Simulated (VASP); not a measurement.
# Timings for Th3Lu: PBE, HSE06 and more

The system is a crystal of composition Th3Lu. A run at the HSE06 level (4 atoms, 4×4×4 k mesh) needed 55 min in VASP, with 4 MPI ranks on an Intel Xeon Platinum 8488C (Sapphire Rapids).

Cell: 4 atoms, space group Pm-3m, edges of 5.019 Å, angles of 90°, 31.60 Å³ per atom. Single points, run with VASP 6.6.1. Settings: no spin polarisation.
- PBE (plane waves to 600 eV with PAW (Lu, Th); 8×8×8 mesh; also fields on a grid): 3.6 min with 1 MPI rank on an Intel Xeon; no gap, pressure 0.3 GPa
- PBEsol (plane waves to 600 eV with PAW (Lu, Th); 8×8×8 mesh; also fields on a grid): 3.7 min with 1 MPI rank on an Intel Xeon; no gap, pressure −2.7 GPa
- r²SCAN (plane waves to 800 eV with PAW (Lu, Th); 8×8×8 mesh): 19 min with 1 MPI rank on an Intel Xeon; no gap, pressure 0.1 GPa
- HSE06 (plane waves to 520 eV with PAW (Lu, Th); 4×4×4 mesh): 55 min with 4 MPI ranks on an Intel Xeon Platinum 8488C (Sapphire Rapids); no gap, pressure 2.0 GPa

No ratio to PBE is drawn for r²SCAN or HSE06, since the runs differ in hardware or settings. The times of r²SCAN and HSE06 include a first step with PBE, which took 5.5 min and 16 s. A busy host probably lengthened the run of HSE06.

Each step of the HSE06 run was launched with `mpirun -np 4 vasp_std > vasp.out`.

Times are wall-clock times, each measured once on a host shared with other jobs, which makes it rough. Results belong to these settings; their convergence is not shown here.
